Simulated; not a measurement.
# What r²SCAN and CCSD(T) cost for C4H8BF

C4H8BF (SMILES BC1(F)CCC1) has 14 atoms, and is taken here as neutral and with spin multiplicity 1. A run at the CCSD(T)/def2-SVP level (124 basis functions) took 63 s, on 2 threads of an AMD EPYC (Zen 3). Every run below took under five minutes.

Neighbour distances include: C–F 1.37 Å, C–C 1.53 to 1.58 Å, B–C 1.53 Å, C–H 1.10 to 1.11 Å. Single points, computed with an electronic-structure code. Each run used 2 threads of an AMD EPYC (Zen 3).

| Method | Basis | Energy (hartree) | Correlation energy (hartree) | Wall time | Notes |
| --- | --- | --- | --- | --- | --- |
| MP2 | def2-TZVPP (298 functions) | −281.32641 | −1.02650 | 25 s | 6 frozen orbitals |
| CCSD(T) | def2-SVP (124 functions) | −280.88811 | −0.90932 | 63 s | 6 frozen orbitals |

No cost ratio is given, since the runs differ in settings.

Another geometry was used too. Neighbour distances include: C–F 1.40 Å, C–C 1.53 to 1.56 Å, B–C 1.57 Å, C–H 1.09 Å. Single point, run with an electronic-structure code. Settings: def2-SVP (124 functions); no search from other starts. r²SCAN-D4 took 7.5 s on 2 threads of an AMD EPYC (Zen 3). Result: energy −281.49881 hartree, HOMO–LUMO gap 4.60 eV.

The CCSD(T)/def2-SVP run was launched with `dft run input.yaml --threads 2 --pin off --max-ram 5220MiB --events-out events.jsonl --progress --plain --runs-dir runs`.

Times are wall-clock times, each measured once on a shared host, where other jobs can slow it. The program was a development build of December 2026, and later builds may differ in speed. Unless noted, its times include a search for a lower state from other starts. Results belong to these settings; their convergence is not shown here.
